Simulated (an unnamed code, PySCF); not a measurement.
# C5H5ClO2Si at 4 levels of theory: results, times and hardware

C5H5ClO2Si (SMILES O=C1C=C([SiH2]Cl)C(=O)C1) has 14 atoms, and is taken here as neutral and with spin multiplicity 1. A run at the CCSD(T)/def2-SVP level (159 basis functions) took 52 s in the unnamed code, on 4 threads of an Arm Neoverse V1.

Neighbour distances include: Si–Cl 2.07 Å, Si–C 1.87 Å, C–O 1.20 to 1.21 Å, C–C 1.35 to 1.52 Å. Single points, run with the unnamed code. Hardware for each run: 4 threads of an Arm Neoverse V1.
- MP2 (def2-TZVPP, 371 functions; 17 frozen orbitals): 17 s; energy −1092.14084 hartree, correlation energy −1.52703 hartree
- CCSD(T) (def2-SVP, 159 functions; 17 frozen orbitals): 52 s; energy −1091.27640 hartree, correlation energy −1.32047 hartree

No ratio is drawn from the two times, since the runs differ in settings.

Another geometry was used too. Neighbour distances include: Si–Cl 2.01 Å, Si–C 1.89 Å, C–O 1.20 Å, C–C 1.34 to 1.52 Å. NMR calculation with field gradients and a triplet excitation, computed with PySCF 2.14.0 (with in-house routines). Settings: pcSseg-1 (192 functions); density fitting; PBE0. Result: mean C shielding 27.2 ppm, mean H shielding 26.82 ppm, HOMO–LUMO gap 4.53 eV.

Neighbour distances include: Si–Cl 2.01 Å, Si–C 1.89 Å, C–O 1.20 Å, C–C 1.34 to 1.52 Å. Single point, run with the unnamed code. Settings: def2-SVP (159 functions); no search from other starts. r²SCAN-D4 took 2.5 s on 4 threads of an Arm Neoverse V1. Result: energy −1092.98583 hartree.

The CCSD(T)/def2-SVP run was launched with `dft run input.yaml --threads 4 --pin off --max-ram 7830MiB --events-out events.jsonl --progress --plain --runs-dir runs`.

Times are wall-clock times, each measured once on a host shared with other jobs, which makes it rough. The unnamed code was a development build of December 2026, and later builds may differ in speed. Unless noted, its times include a search for a lower state from other starts. Results belong to these settings; their convergence is not shown here.
